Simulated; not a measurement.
# The cost of calculations on C5H6BFO

C5H6BFO (SMILES COB1C=CC=C1F) has 14 atoms, and is taken here as neutral and with spin multiplicity 1. A run at the CCSD(T)/def2-SVP level (142 basis functions) needed 99 s, on 2 threads of an AMD EPYC 7R43 (Zen 3). Every run below took under five minutes.

Neighbour distances include: C–F 1.33 Å, C–O 1.42 Å, B–O 1.34 Å, C–C 1.34 to 1.50 Å. Single points, computed with an electronic-structure code. Each run used 2 threads of an AMD EPYC 7R43 (Zen 3).
- MP2 (def2-TZVPP, 332 functions; 8 frozen orbitals): 29 s; energy −393.32739 hartree, correlation energy −1.36142 hartree
- CCSD(T) (def2-SVP, 142 functions; 8 frozen orbitals): 99 s; energy −392.69931 hartree, correlation energy −1.18769 hartree

No ratio is drawn from the two times, since the runs differ in settings.

Another geometry was used too. Neighbour distances include: C–F 1.35 Å, C–O 1.41 Å, B–O 1.32 Å, C–C 1.34 to 1.47 Å. Single point, computed with an electronic-structure code. Settings: def2-SVP (142 functions); no search from other starts. r²SCAN-D4 took 3.9 s on 2 threads of an AMD EPYC 7R43 (Zen 3). Result: energy −393.53610 hartree, HOMO–LUMO gap 2.33 eV.

The CCSD(T)/def2-SVP run was launched with `dft run input.yaml --threads 2 --pin off --max-ram 5220MiB --events-out events.jsonl --progress --plain --runs-dir runs`.

Times are wall-clock times, each measured once on a host shared with other jobs, which makes it rough. The program was a development build of December 2026, and later builds may differ in speed. Unless noted, its times include a search for a lower state from other starts. Results belong to these settings; their convergence is not shown here.
